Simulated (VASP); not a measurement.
# Timings for TaMoTe2Se2: PBEsol and HSE06

The system is an interface cell of composition TaMoTe2Se2. A run at the HSE06 level (6 atoms, 6×6×1 k mesh) finished in 27 min in VASP, with 4 MPI ranks on an Intel Xeon 6975P-C (Granite Rapids).

Cell: 6 atoms, edges of 3.435, 3.435 and 25.160 Å, angles of 90°, 90° and 120°. Single points with forces and stress, run with VASP 6.6.1. Settings: plane waves to 400 eV with PAW (Mo_sv, Se, Ta_pv, Te); no spin polarisation.

| Method | k mesh | Gap (eV) | Largest force (eV/Å) | Wall time | Hardware |
| --- | --- | --- | --- | --- | --- |
| PBEsol | 12×12×1 | none | 0.108 | 5.3 min | 1 MPI rank, Intel Xeon Platinum 8259CL (Cascade Lake) |
| HSE06 | 6×6×1 | none | 0.356 | 27 min | 4 MPI ranks, Intel Xeon 6975P-C (Granite Rapids) |

No cost ratio is given, since the runs differ in hardware and settings. The time of HSE06 includes a first step with PBE, which took 32 s.

Each step of the HSE06 run was launched with `mpirun -np 4 vasp_std > vasp.out`.

Times are wall-clock times, each measured once on a shared host, where other jobs can slow it. Results belong to these settings; their convergence is not shown here.
